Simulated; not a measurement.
# The cost of calculations on Be2Cl2F2

Be2Cl2F2 has 6 atoms, and is taken here as neutral and with spin multiplicity 3, which need not be its ground state. A run at the PBE0-D4/def2-TZVP level (174 basis functions) needed 10 s, on 4 threads of an Arm Neoverse V1. Every run below took under a minute.

Neighbour distances: Be–Cl 1.83 Å, Be–F 1.59 Å, Be–Be 2.26 Å. Single points, computed with an electronic-structure code. Settings: def2-TZVP (174 functions); unrestricted; no search from other starts. Each run used 4 threads of an Arm Neoverse V1.

| Method | Energy (hartree) | Wall time | Notes |
| --- | --- | --- | --- |
| PBE-D4 | −1149.17076 | 6.5 s | started from an earlier run |
| r²SCAN-D4 | −1149.62640 | 15 s | started from an earlier run |
| PBE0-D4 | −1149.22953 | 10 s |  |

No ratio to PBE-D4 is drawn for r²SCAN-D4 or PBE0-D4, because of different settings or a start from an earlier run.

The PBE0-D4 run was launched with `dft run in.yaml --threads 4 --pin off --events-out ev --progress --plain --max-ram 3916MiB`.

Times are wall-clock times, each measured once on a shared host, where other jobs can slow it. The program was a development build of December 2026, and later builds may differ in speed. Results belong to these settings; their convergence is not shown here.
